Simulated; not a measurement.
# Timings for MgCd2S3: PBE, HSE06 and more

The system is a crystal of composition MgCd2S3. A run at the HSE06 level (6 atoms, 4×4×4 k mesh) took 1.9 min, on 4 threads of an Arm Neoverse V2. Every run below took under five minutes.

Cell: 6 atoms, space group Imm2, edges of 7.107 Å, angles of 146.4°, 60° and 131.9°, 24.43 Å³ per atom. Single points with forces, stress and bands on a path, run with an electronic-structure code. Settings: no spin polarisation. Hardware for each run: 4 threads of an Arm Neoverse V2.

| Method | Basis | k mesh | Gap (eV) | Pressure (GPa) | Largest force (eV/Å) | Wall time | Notes |
| --- | --- | --- | --- | --- | --- | --- | --- |
| PBE | PAW, 420 eV | 8×8×8 | 1.76 | 1.3 | 0.019 | 21 s | also fields on a grid |
| r²SCAN | PAW, 500 eV | 8×8×8 | 2.24 | 0.0 | 0.003 | 27 s | also fields on a grid |
| HSE06 | PAW, 420 eV | 4×4×4 | 2.78 | 0.2 | 0.014 | 1.9 min |  |
| PBE0 | PAW, 420 eV | 4×4×4 | 3.45 | 0.1 | 0.023 | 2.1 min |  |

No ratio to PBE is drawn for r²SCAN, HSE06 or PBE0, since the runs differ in settings.

Starting cell: 6 atoms, space group Imm2, edges of 7.158 Å, angles of 146.4°, 60° and 131.9°, 24.97 Å³ per atom. Relaxation of cell and atoms, run with an electronic-structure code. Further output: fields on a grid. Settings: plane waves to 500 eV with PAW; an 8×8×8 k mesh; no spin polarisation. r²SCAN took 85 s on 4 threads of an Arm Neoverse V2. Result: relaxed volume 24.43 Å³/atom, gap 2.24 eV.

The HSE06 run was launched with `dft run input.yaml --threads 4 --pin off --max-ram 5529MiB --backend cpu --events-out ev --progress --plain --runs-dir out`.

Each time is the wall time of a single run on a shared host, where other jobs can slow it. The program was a development build of December 2026, and later builds may differ in speed. Gaps are read on the k mesh, which can miss the band edges. The results hold for the settings shown, and need not be converged.
